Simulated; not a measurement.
# What PBE and PBE0 cost for NaLi4

NaLi4 has 5 atoms, and is taken here with a charge of −1 and with spin multiplicity 3, which need not be its ground state. A run at the PBE0/def2-TZVPD level (103 basis functions) took 3.8 s, on 4 threads of an Arm Neoverse V1. Every run below took under ten seconds.

Neighbour distances: Na–Li 3.24 to 3.32 Å, Li–Li 2.78 to 3.09 Å. Single points, computed with an electronic-structure code. Settings: def2-TZVPD (103 functions); unrestricted; no search from other starts. Hardware for each run: 4 threads of an Arm Neoverse V1.
- PBE (started from an earlier run): 1.8 s; energy −192.17115 hartree
- r²SCAN (started from an earlier run): 7.5 s; energy −192.32101 hartree
- PBE0: 3.8 s; energy −192.19916 hartree

No ratio to PBE is drawn for r²SCAN or PBE0, because of different settings or a start from an earlier run. The highest filled level lies above zero in at least one run, where the extra charge is then held only by the finite basis. ⟨S²⟩ of the unrestricted determinant reaches 2.23, against 2.00 for a pure spin state.

The PBE0 run was launched with `dft run in.yaml --threads 4 --pin off --events-out ev --progress --plain --max-ram 3916MiB`.

Times are wall-clock times, each measured once on a shared host, where other jobs can slow it. The times of the program are those of a development build of December 2026. The results hold for the settings shown, and need not be converged.
